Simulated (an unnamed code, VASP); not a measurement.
# How long does r²SCAN take for K3NaH4?

The system is a crystal of composition K3NaH4. A relaxation of cell and atoms at the r²SCAN+rVV10 level (8 atoms, 4×6×4 k mesh) needed 69 min in VASP, with 1 MPI rank on an AMD EPYC (Zen 5).

Starting cell: 8 atoms, space group Pm, edges of 5.520, 4.470 and 7.820 Å, angles of 90°, 24.12 Å³ per atom. Relaxation of cell and atoms, computed with VASP 6.6.1. Settings: plane waves to 550 eV with PAW (H, K_sv, Na_pv); a 4×6×4 k mesh; no spin polarisation. r²SCAN+rVV10 took 69 min with 1 MPI rank on an AMD EPYC (Zen 5). Result: relaxed volume 24.30 Å³/atom, gap 3.40 eV.

The time of r²SCAN+rVV10 includes a first relaxation with PBE, which took 19 min.

Starting cell: 8 atoms, space group Pm, edges of 6.324, 3.923 and 6.792 Å, angles of 90°, 21.06 Å³ per atom. Relaxation of cell and atoms, run with the unnamed code. Further output: fields on a grid. Settings: plane waves to 420 eV with PAW; a 4×6×4 k mesh; no spin polarisation; PBEsol. Result: relaxed volume 24.12 Å³/atom, gap 3.02 eV.

Each step of the r²SCAN+rVV10 run was launched with `mpirun -np 1 vasp_std > vasp.out`.

Each time is the wall time of a single run on a host shared with other jobs, which makes it rough. The unnamed code was a development build of December 2026. Gaps are read on the k mesh, which can miss the band edges. The results hold for the settings shown, and need not be converged.
